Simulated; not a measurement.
What PBE and G₀W₀@PBE cost for B2SbP

The system is a crystal of composition B2SbP. A run at the G₀W₀@PBE level (4 atoms, 4×4×4 k mesh) needed 8.0 min, on 2 threads of an Arm Neoverse V1.

Cell: 4 atoms, space group P-4m2, edges of 3.446, 3.446 and 4.932 Å, angles of 90°, 14.64 Å³ per atom. Single points, run with an electronic-structure code. Settings: no spin polarisation.

Method      Basis        k mesh  Gap (eV)  Pressure (GPa)  Largest force (eV/Å)  Wall time  Hardware                    Notes
PBE         PAW, 420 eV  8×8×6   0.60      1.3             0.101                 5.7 s      2 threads, Arm Neoverse V1  also forces, stress and bands on a path
r²SCAN      PAW, 500 eV  6×6×4   0.69      0.0             0.000                 5.3 s      2 threads, Arm Neoverse V1  also forces and stress
HSE06       PAW, 420 eV  4×4×4   1.23      −1.4            0.005                 25 s       4 threads, Arm Neoverse V1  also forces, stress, bands on a path and fields on a grid
G₀W₀@HSE06  PAW, 420 eV  4×4×4   1.39      –               –                     3.5 min    2 threads, Arm Neoverse V1  220 empty bands; screening to 140 eV; contour deformation
G₀W₀@LDA    PAW, 420 eV  4×4×4   1.10      –               –                     1.8 min    2 threads, Arm Neoverse V1  220 empty bands; screening to 140 eV; contour deformation
G₀W₀@PBE    PAW, 420 eV  4×4×4   1.16      –               –                     8.0 min    2 threads, Arm Neoverse V1  404 empty bands; screening to 210 eV; contour deformation

No ratio to PBE is drawn for the higher levels, since the runs differ in hardware or settings. The 1.39 eV of G₀W₀@HSE06 is a quasiparticle gap; its starting point has 1.23 eV.

Starting cell: 8 atoms, space group P-4m2, edges of 3.464, 3.464 and 9.890 Å, angles of 90°, 14.84 Å³ per atom. Relaxation of cell and atoms, computed with an electronic-structure code. Further output: fields on a grid. Settings: plane waves to 500 eV with PAW; a 6×6×2 k mesh; no spin polarisation. r²SCAN took 37 s on 4 threads of an AMD EPYC (Zen 3). Result: relaxed volume 14.69 Å³/atom, gap 0.25 eV.

The G₀W₀@PBE run was launched with:
    dft run input.yaml --threads 2 --pin off --max-ram 3686MiB --backend cpu --events-out ev --progress --plain --runs-dir out

Each time is the wall time of a single run on a host shared with other jobs, which makes it rough. The program was a development build of December 2026, and later builds may differ in speed. Gaps are read on the k mesh, which can miss the band edges. The results hold for the settings shown, and need not be converged.
